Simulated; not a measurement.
# The cost of calculations on C10H14F6N2NiO4

C10H14F6N2NiO4 has 37 atoms, and is taken here as neutral and with spin multiplicity 3, which need not be its ground state. A run at the RPA@PBE/def2-SVP level (409 basis functions) needed 12 s, on one NVIDIA H100 GPU and 2 threads of an AMD EPYC 7R13 (Zen 3), building on an earlier run. Every run below took under a minute.

Neighbour distances include: Ni–O 2.02 to 2.04 Å, Ni–N 2.09 to 2.10 Å, C–F 1.35 to 1.36 Å, C–O 1.27 Å. Single points, computed with an electronic-structure code. Settings: unrestricted; no search from other starts; started from an earlier run. Hardware for each run: one NVIDIA H100 GPU and 2 threads of an AMD EPYC 7R13 (Zen 3).

| Method | Basis | Energy (hartree) | Correlation energy (hartree) | Wall time | Notes |
| --- | --- | --- | --- | --- | --- |
| LDA | def2-TZVP (811 functions) | −2895.07382 | – | 7.0 s | density fitting |
| PBE-D4 | def2-TZVP (811 functions) | −2906.36553 | – | 7.5 s | density fitting |
| r²SCAN-D4 | def2-TZVP (811 functions) | −2907.41108 | – | 15 s | density fitting |
| HF | def2-TZVP (811 functions) | −2899.42262 | – | 7.0 s | density fitting |
| PBE0-D4 | def2-TZVP (811 functions) | −2906.37316 | – | 24 s | density fitting |
| ωB97X-V | def2-TZVP (811 functions) | −2907.45466 | – | 24 s | density fitting |
| MP2 | def2-SVP (409 functions) | −2901.43650 | −3.85915 | 12 s | 27 frozen orbitals |
| RPA@PBE | def2-SVP (409 functions) | −2903.13789 | −5.90158 | 12 s | 27 frozen orbitals |

No ratio to PBE-D4/def2-TZVP is drawn for the higher levels, because of different settings or a start from an earlier run.

The RPA@PBE/def2-SVP run was launched with `dft run in.yaml --threads 2 --pin off --events-out ev --progress --plain --max-ram 22528MiB --backend cuda --devices 0, --max-vram 18GiB`.

Times are wall-clock times, each measured once on a host shared with other jobs, which makes it rough. Other jobs may have used the GPU too. The times of the program are those of a development build of December 2026. Results belong to these settings; their convergence is not shown here.
